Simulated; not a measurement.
# How long does CCSD(T) take for C2H7NOSn?

C2H7NOSn (SMILES C[N](C)[Sn][OH]) has 12 atoms, and is taken here as neutral and with spin multiplicity 1. A run at the CCSD(T)/def2-TZVPP level (272 basis functions) took 8.4 min, on 4 threads of an Arm Neoverse V1. Every run below took under ten minutes.

Neighbour distances include: Sn–O 1.98 Å, Sn–N 2.04 Å, C–N 1.44 Å, O–H 0.96 Å. Single points, run with an electronic-structure code. Settings: core potential. Each run used 4 threads of an Arm Neoverse V1.

| Method | Basis | Energy (hartree) | Correlation energy (hartree) | HOMO–LUMO gap (eV) | Dipole (D) | Wall time | Notes |
| --- | --- | --- | --- | --- | --- | --- | --- |
| LDA | def2-TZVPP (272 functions) | −422.74763 | – | 2.92 | – | 1.9 s |  |
| BLYP-D4 | def2-TZVPP (272 functions) | −424.72374 | – | 2.92 | – | 3.3 s |  |
| B97M-V | def2-TZVPP (272 functions) | −424.78873 | – | 3.25 | – | 14 s |  |
| r²SCAN-D4 | def2-TZVPP (272 functions) | −424.78736 | – | 3.26 | 2.31 | 7.5 s | also forces |
| HSE06-D4 | def2-TZVPP (272 functions) | −424.57765 | – | 4.02 | – | 4.6 s |  |
| LC-ωPBE | def2-TZVPP (272 functions) | −424.72009 | – | 9.30 | – | 3.9 s |  |
| PBE0-D4 | def2-TZVPP (272 functions) | −424.59088 | – | 4.77 | – | 4.2 s |  |
| B2PLYP | def2-TZVPP (272 functions) | −424.44849 | – | – | – | 9.5 s | 8 frozen orbitals |
| MP2 | def2-QZVPP (520 functions) | −423.99057 | −1.39710 | – | – | 38 s | 8 frozen orbitals |
| RPA@PBE | def2-TZVPP (272 functions) | −424.24913 | −1.73674 | – | – | 13 s | 8 frozen orbitals |
| CCSD(T) | def2-TZVPP (272 functions) | −423.76963 | −1.18888 | – | – | 8.4 min | 8 frozen orbitals |

At the same numerical settings on the same kind of machine, B2PLYP/def2-TZVPP took about 5.1 times as long as LDA/def2-TZVPP, RPA@PBE/def2-TZVPP about 7.0 times and CCSD(T)/def2-TZVPP about 270 times. No ratio to LDA/def2-TZVPP is drawn for r²SCAN-D4/def2-TZVPP or MP2/def2-QZVPP, since the runs differ in settings.

The CCSD(T)/def2-TZVPP run was launched with `dft run in.yaml --threads 4 --pin off --events-out ev --progress --plain --max-ram 10444MiB`.

Each time is the wall time of a single run on a shared host, where other jobs can slow it. The program was a development build of December 2026, and later builds may differ in speed. Unless noted, its times include a search for a lower state from other starts. Results belong to these settings; their convergence is not shown here.
